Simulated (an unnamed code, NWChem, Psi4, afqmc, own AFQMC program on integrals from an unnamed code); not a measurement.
# How long does AFQMC/CISD take for ZrO?

ZrO has 2 atoms, and is taken here as neutral and with spin multiplicity 1. A run at the AFQMC/CISD/def2-TZVPP level (87 basis functions) took 3.9 min in afqmc, on one NVIDIA H100 GPU and 2 threads of an AMD EPYC 7R13 (Zen 3), building on an earlier run.

Neighbour distances: Zr–O 1.72 Å. Single points, computed with the unnamed code. Settings: core potential.

| Method | Basis | Energy (hartree) | Correlation energy (hartree) | Dipole (D) | Notes |
| --- | --- | --- | --- | --- | --- |
| PBE | def2-SVP (45 functions) | −122.12422 | – | – | unrestricted |
| B97M-V | def2-SVP (45 functions) | −122.15466 | – | – | unrestricted |
| r²SCAN | def2-SVP (45 functions) | −122.16401 | – | 3.53 | unrestricted; also forces |
| HF | def2-SVP (45 functions) | −121.28902 | – | – | unrestricted |
| B3LYP | def2-SVP (45 functions) | −122.19519 | – | – | unrestricted |
| ωB97M-V | def2-SVP (45 functions) | −122.06882 | – | 3.30 | unrestricted; also forces |
| ωB97X-V | def2-SVP (45 functions) | −122.10389 | – | – | unrestricted |
| B2PLYP | def2-SVP (45 functions) | −121.96303 | – | – | 5 frozen orbitals; unrestricted |
| MP2 | def2-mTZVP (57 functions) | −121.87484 | −0.50345 | – | no frozen orbitals; density fitting; also forces |
| RPA@PBE | def2-SVP (45 functions) | −121.69305 | −0.43302 | – | 5 frozen orbitals; unrestricted |
| CCSD(T) | def2-SVP (45 functions) | −121.58734 | −0.30831 | – | 5 frozen orbitals; also forces |
| CCSD(T) | def2-QZVPP (138 functions) | −121.78644 | −0.38935 | – | 5 frozen orbitals |
| CCSDT(Q) | def2-SVP (45 functions) | −121.58752 | −0.29850 | – | 5 frozen orbitals; unrestricted |

No ratio to PBE/def2-SVP is drawn for the higher levels, because of different hardware or settings or searches for a lower state. ⟨S²⟩ of the unrestricted determinant reaches 0.85, against 0.00 for a pure spin state. The T1 diagnostic reaches 0.095, so coupled cluster is less dependable here than usual.

The geometry is the same as above. Single point, computed with afqmc (an in-house AFQMC program). Settings: def2-TZVPP (87 functions); unrestricted; 10 correlated electrons; integrals made beforehand. AFQMC/CISD (phaseless, with the CISD trial state; statistical error 0.37 millihartree; time includes a release of the constraint) took 3.9 min on one NVIDIA H100 GPU and 2 threads of an AMD EPYC 7R13 (Zen 3). Result: energy −121.76039 hartree.

Another geometry was used too. Neighbour distances: Zr–O 1.71 Å. Single points, computed with Psi4 1.11. Settings: def2-TZVP (71 functions); core potential.

| Method | Energy (hartree) | Correlation energy (hartree) | HOMO–LUMO gap (eV) | Dipole (D) | Notes |
| --- | --- | --- | --- | --- | --- |
| PBE | −122.21892 | – | 0.30 | 2.27 | also forces |
| r²SCAN | −122.25076 | – | 0.51 | 2.33 | also forces |
| HF | −121.38769 | – | 7.05 | 3.01 | also forces |
| ωB97M-V | −122.17299 | – | 6.39 | 2.72 |  |
| DSD-PBEP86 | −122.04411 | – | – | – | 1 frozen orbital; density fitting for correlation |
| MP2 | −121.94161 | −0.55392 | – | – | 1 frozen orbital |
| CISD | −121.85590 | −0.46821 | – | – | 1 frozen orbital |
| CCSD(T) | −121.94922 | −0.56153 | – | – | 1 frozen orbital |

No ratio to PBE is drawn for the higher levels, since the runs differ in hardware or settings. MP2 gives 99 % of the correlation energy of CCSD(T).

The geometry is the same as just above. Single points, run with NWChem 7.3.0. Settings: def2-TZVP (71 functions); core potential.

| Method | Energy (hartree) | Correlation energy (hartree) | HOMO–LUMO gap (eV) | Dipole (D) | Notes |
| --- | --- | --- | --- | --- | --- |
| PBE | −122.14638 | – | – | 5.86 | also forces |
| r²SCAN | −122.18418 | – | – | 6.26 | also forces |
| HF | −121.38769 | – | 7.05 | 3.01 | also forces |
| B3LYP | −122.22255 | – | – | 6.39 | also forces |
| B2PLYP | −122.14604 | – | – | – | 1 frozen orbital |
| MP2 | −121.94161 | −0.55392 | – | – | 1 frozen orbital; also forces |
| MP3 | −121.89952 | −0.51182 | – | – | 1 frozen orbital |
| CCSD(T) | −121.94922 | −0.56153 | – | – | 1 frozen orbital |

MP2 gives 99 % of the correlation energy of CCSD(T).

The AFQMC/CISD/def2-TZVPP run was launched with `afqmc ham --method phaseless --trial cisd --walkers 4000 --populations 20 --least-time 60 --time-step 0.005 --steps-per-block 50 --equilibration-blocks 40 --max-blocks 4000 --target-error 0.00019 --factor-cut 1e-05 --start spin_pure --seed 4974 --release-times 0.24,0.51,0.99,1.62,2.4 --release-step 0.03 --release-every 3 --taylor-order 6`.

Times are wall-clock times, each measured once on a host shared with other jobs, which makes it rough. Other jobs may have used the GPU too. The unnamed code was a development build of December 2026. Results belong to these settings; their convergence is not shown here.
